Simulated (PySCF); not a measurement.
# What BP86 and PBE0 cost for C3H11BS

C3H11BS (SMILES C[BH2-][S+](C)C) has 16 atoms, and is taken here as neutral and with spin multiplicity 1. An NMR calculation at the PBE0/pcSseg-1 level (147 basis functions) finished in 15 s in PySCF, on 1 thread of an Arm Neoverse V2.

Neighbour distances include: C–S 1.82 Å, B–S 2.02 Å, B–C 1.61 Å, C–H 1.08 to 1.09 Å. NMR calculations with field gradients, run with PySCF 2.14.0 (with in-house routines). Settings: density fitting. Each one ran with 1 thread of an Arm Neoverse V2.
- BP86 (pcSseg-1, 147 functions; continuum solvent, cyclohexane): 11 s; mean C shielding 161.4 ppm, mean H shielding 30.07 ppm, HOMO–LUMO gap 6.00 eV
- CAM-B3LYP (aug-pcSseg-1, 236 functions; continuum solvent, cyclohexane): 32 s; mean C shielding 165.6 ppm, mean H shielding 30.09 ppm, HOMO–LUMO gap 9.42 eV
- PBE0 (pcSseg-1, 147 functions; also fields on a grid): 15 s; mean C shielding 167.0 ppm, mean H shielding 30.14 ppm, HOMO–LUMO gap 8.06 eV

No ratio to BP86/pcSseg-1 is drawn for CAM-B3LYP/aug-pcSseg-1 or PBE0/pcSseg-1, since the runs differ in settings.

Times are wall-clock times, each measured once on a host shared with other jobs, which makes it rough. The results hold for the settings shown, and need not be converged.
